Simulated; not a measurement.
# N2H4: results and run times by method

N2H4 has 6 atoms, and is taken here as neutral and with spin multiplicity 3, which need not be its ground state. A run at the CCSDT(Q)/cc-pVDZ level (48 basis functions) took 2.2 min, on 1 thread of an Intel Xeon 6975P-C (Granite Rapids).

Neighbour distances: N–H 1.01 to 1.09 Å. No bond of normal length joins NH3 and NH, which come within 1.51 Å. The geometry need not be a minimum. Single points, computed with an electronic-structure code. Hardware for each run: 1 thread of an Intel Xeon 6975P-C (Granite Rapids).

| Method | Basis | Energy (hartree) | Correlation energy (hartree) | Dipole (D) | Wall time | Notes |
| --- | --- | --- | --- | --- | --- | --- |
| PBE | cc-pVDZ (48 functions) | −111.62612 | – | – | 0.91 s | unrestricted |
| r²SCAN | cc-pVDZ (48 functions) | −111.70734 | – | 1.44 | 1.6 s | unrestricted; also forces |
| HF | cc-pVDZ (48 functions) | −111.13396 | – | – | 0.18 s | unrestricted |
| B3LYP | cc-pVDZ (48 functions) | −111.76901 | – | – | 1.1 s | unrestricted |
| BHLYP | cc-pVDZ (48 functions) | −111.70423 | – | – | 1.1 s | unrestricted |
| CAM-B3LYP | cc-pVDZ (48 functions) | −111.71001 | – | – | 1.4 s | unrestricted |
| B2PLYP | cc-pVDZ (48 functions) | −111.65028 | – | – | 1.3 s | 2 frozen orbitals; unrestricted |
| MP2 | def2-mTZVP (50 functions) | −111.48755 | −0.33104 | – | 1.4 s | no frozen orbitals; unrestricted; also forces |
| RPA@PBE | cc-pVDZ (48 functions) | −111.63689 | −0.53685 | – | 1.7 s | 2 frozen orbitals; unrestricted |
| MRCISD+Q(4,4) | cc-pVDZ (48 functions) | −111.47377 | – | – | 1.7 s | frozen core; restricted open-shell |
| CCSD(T) | cc-pVDZ (48 functions) | −111.47640 | −0.34244 | – | 6.0 s | 2 frozen orbitals; unrestricted; also forces |
| CCSDT(Q) | cc-pVDZ (48 functions) | −111.47765 | −0.34368 | – | 2.2 min | 2 frozen orbitals; unrestricted |
| full CI | STO-3G (14 functions) | −109.78929 | – | – | 3.0 s | 2 frozen orbitals; restricted open-shell; also forces |

No ratio to PBE/cc-pVDZ is drawn for the higher levels, because of different settings or searches for a lower state. CCSDT(Q)/cc-pVDZ lies 1.25 millihartree below CCSD(T)/cc-pVDZ.

The CCSDT(Q)/cc-pVDZ run was launched with `dft run in.yaml --threads 1 --pin off --events-out ev --progress --plain --max-ram 2393MiB`.

Each time is the wall time of a single run on a shared host, where other jobs can slow it. The program was a development build of December 2026, and later builds may differ in speed. Unless noted, its times include a search for a lower state from other starts. Results belong to these settings; their convergence is not shown here.
